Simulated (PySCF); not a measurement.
# The cost of calculations on BSi2NH6F2

BSi2NH6F2 (SMILES FB(F)[SiH2]N[SiH3]) has 12 atoms, and is taken here as neutral and with spin multiplicity 1. An NMR calculation at the PBE0/pcSseg-1 level (146 basis functions) finished in 13 s in PySCF, on 1 thread of an Arm Neoverse V2.

Neighbour distances include: Si–N 1.74 Å, B–Si 2.03 Å, B–F 1.32 Å, Si–H 1.49 to 1.50 Å. NMR calculations, computed with PySCF 2.14.0 (with in-house routines). Settings: density fitting. Each run used 1 thread of an Arm Neoverse V2.
- PBE0 (pcSseg-1, 146 functions; continuum solvent, dichloromethane): 13 s; mean H shielding 27.41 ppm, HOMO–LUMO gap 6.41 eV
- ωB97X-D (pcSseg-2, 314 functions): 67 s; mean H shielding 27.51 ppm, HOMO–LUMO gap 10.13 eV

No cost ratio is given, since the runs differ in settings.

Each time is the wall time of a single run on a shared host, where other jobs can slow it. The results hold for the settings shown, and need not be converged.
